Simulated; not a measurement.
# CH6N2OW at 2 levels of theory: results, times and hardware

CH6N2OW has 11 atoms, and is taken here with a charge of +1 and with spin multiplicity 2. A run at the CAM-B3LYP/def2-mTZVPP level (157 basis functions) needed 10 s, on 4 threads of an Intel Xeon Platinum 8488C (Sapphire Rapids). Every run below took under a minute.

Neighbour distances include: W–O 1.90 Å, W–N 1.75 Å, W–C 2.12 Å, O–H 0.96 Å. Single points, run with an electronic-structure code. Settings: core potential. Each one ran with 4 threads of an Intel Xeon Platinum 8488C (Sapphire Rapids).
- SVWN5 (def2-SVPD, 166 functions; restricted open-shell): 7.5 s; energy −291.22846 hartree
- CAM-B3LYP (def2-mTZVPP, 157 functions; unrestricted): 10 s; energy −293.19101 hartree

No ratio is drawn from the two times, since the runs differ in settings.

The CAM-B3LYP/def2-mTZVPP run was launched with `dft run in.yaml --threads 4 --pin off --events-out ev --progress --plain --max-ram 10444MiB`.

Each time is the wall time of a single run on a host shared with other jobs, which makes it rough. The times of the program are those of a development build of December 2026. Unless noted, its times include a search for a lower state from other starts. Results belong to these settings; their convergence is not shown here.
